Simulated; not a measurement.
# Timings for C3H4O: PBE, CCSD(T) and more

C3H4O has 8 atoms, and is taken here with a charge of +1 and with spin multiplicity 2. A run at the CCSD(T)/def2-TZVPP level (180 basis functions) finished in 9.3 min, on 2 threads of an Arm Neoverse V2. Every run below took under ten minutes.

Neighbour distances: C–O 1.33 Å, C–C 1.29 to 1.53 Å, O–H 0.96 Å, C–H 1.07 to 1.09 Å. Single points, computed with an electronic-structure code. Settings: unrestricted. Each run used 2 threads of an Arm Neoverse V2.

| Method | Basis | Energy (hartree) | Correlation energy (hartree) | Wall time | Notes |
| --- | --- | --- | --- | --- | --- |
| PBE-D4 | def2-TZVPP (180 functions) | −191.37415 | – | 2.8 s |  |
| r²SCAN-D4 | def2-TZVPP (180 functions) | −191.49400 | – | 5.5 s |  |
| B3LYP-D4 | def2-TZVPP (180 functions) | −191.60389 | – | 3.1 s |  |
| PBE0-D4 | def2-TZVPP (180 functions) | −191.37892 | – | 3.1 s |  |
| ωB97M-V | def2-TZVPP (180 functions) | −191.51965 | – | 11 s |  |
| B2PLYP | def2-TZVPP (180 functions) | −191.43714 | – | 4.7 s | 4 frozen orbitals |
| MP2 | def2-QZVPP (348 functions) | −191.19582 | −0.71403 | 16 s | 4 frozen orbitals |
| CCSD(T) | def2-TZVPP (180 functions) | −191.19848 | −0.72499 | 9.3 min | 4 frozen orbitals |

No ratio to PBE-D4/def2-TZVPP is drawn for the higher levels, because of different settings or searches for a lower state.

The CCSD(T)/def2-TZVPP run was launched with `dft run in.yaml --threads 2 --pin off --events-out ev --progress --plain --max-ram 4352MiB`.

Times are wall-clock times, each measured once on a host shared with other jobs, which makes it rough. The times of the program are those of a development build of December 2026. Unless noted, its times include a search for a lower state from other starts. Results belong to these settings; their convergence is not shown here.
